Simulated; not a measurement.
# How long does CCSD(T) take for C2H7AlSi?

C2H7AlSi has 11 atoms, and is taken here as neutral and with spin multiplicity 1. A run at the CCSD(T)/def2-TZVPP level (244 basis functions) finished in 9.8 min, on 2 threads of an Arm Neoverse V1.

Neighbour distances include: Al–Si 2.55 Å, Si–C 1.80 Å, Al–C 1.93 to 1.98 Å, C–C 1.54 Å. Single points, computed with an electronic-structure code. Hardware for each run: 2 threads of an Arm Neoverse V1.

| Method | Basis | Energy (hartree) | Correlation energy (hartree) | HOMO–LUMO gap (eV) | Dipole (D) | Wall time | Notes |
| --- | --- | --- | --- | --- | --- | --- | --- |
| LDA | def2-TZVPP (244 functions) | −609.34726 | – | 3.30 | – | 2.2 s |  |
| revPBE-D4 | def2-TZVPP (244 functions) | −612.21652 | – | 3.43 | – | 3.6 s |  |
| B97M-V | def2-TZVPP (244 functions) | −612.20625 | – | 3.80 | – | 18 s |  |
| r²SCAN-D4 | def2-TZVPP (244 functions) | −612.22703 | – | 3.83 | 0.43 | 9.0 s | also forces |
| HSE06-D4 | def2-TZVPP (244 functions) | −611.98015 | – | 4.41 | – | 6.0 s |  |
| LC-ωPBE | def2-TZVPP (244 functions) | −612.10166 | – | 9.73 | – | 4.9 s |  |
| PBE0-D4 | def2-TZVPP (244 functions) | −611.99856 | – | 5.18 | – | 5.5 s |  |
| B2PLYP | def2-TZVPP (244 functions) | −612.00716 | – | – | – | 10 s | 12 frozen orbitals |
| MP2 | def2-QZVPP (464 functions) | −611.24590 | −0.59452 | – | – | 42 s | 12 frozen orbitals |
| RPA@PBE | def2-TZVPP (244 functions) | −611.57594 | −0.99597 | – | – | 10 s | 12 frozen orbitals |
| CCSD(T) | def2-TZVPP (244 functions) | −611.26250 | −0.63097 | – | – | 9.8 min | 12 frozen orbitals |

At the same numerical settings on the same kind of machine, B2PLYP/def2-TZVPP took about 4.5 times as long as LDA/def2-TZVPP, RPA@PBE/def2-TZVPP about 4.5 times and CCSD(T)/def2-TZVPP about 270 times. No ratio to LDA/def2-TZVPP is drawn for r²SCAN-D4/def2-TZVPP or MP2/def2-QZVPP, since the runs differ in settings.

The CCSD(T)/def2-TZVPP run was launched with `dft run in.yaml --threads 2 --pin off --events-out ev --progress --plain --max-ram 4352MiB`.

Each time is the wall time of a single run on a host shared with other jobs, which makes it rough. The times of the program are those of a development build of December 2026. Unless noted, its times include a search for a lower state from other starts. Results belong to these settings; their convergence is not shown here.
